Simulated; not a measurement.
# C4H5BBrN: results and run times by method

C4H5BBrN (SMILES NC1=CC=C(Br)B1) has 12 atoms, and is taken here as neutral and with spin multiplicity 1. A run at the r²SCAN-D4/def2-SVP level (141 basis functions) needed 10 s, on 2 threads of an Intel Xeon at 2.5 GHz (Skylake/Cascade Lake). Every run below took under a minute.

Neighbour distances include: C–Br 1.91 Å, C–N 1.35 Å, C–C 1.35 to 1.45 Å, B–C 1.52 to 1.62 Å. Single points, run with an electronic-structure code. Each one ran with 2 threads of an Intel Xeon at 2.5 GHz (Skylake/Cascade Lake).
- r²SCAN-D4 (def2-SVP, 141 functions; no search from other starts): 10 s; energy −2808.50339 hartree, HOMO–LUMO gap 0.85 eV
- HF (STO-3G, 53 functions): 2.3 s; energy −2775.22876 hartree

No cost ratio is given, since the runs differ in settings.

The r²SCAN-D4/def2-SVP run was launched with `dft run input.yaml --threads 2 --pin off --max-ram 5220MiB --events-out events.jsonl --progress --plain --runs-dir runs`.

Times are wall-clock times, each measured once on a host shared with other jobs, which makes it rough. The times of the program are those of a development build of December 2026. Unless noted, its times include a search for a lower state from other starts. Results belong to these settings; their convergence is not shown here.
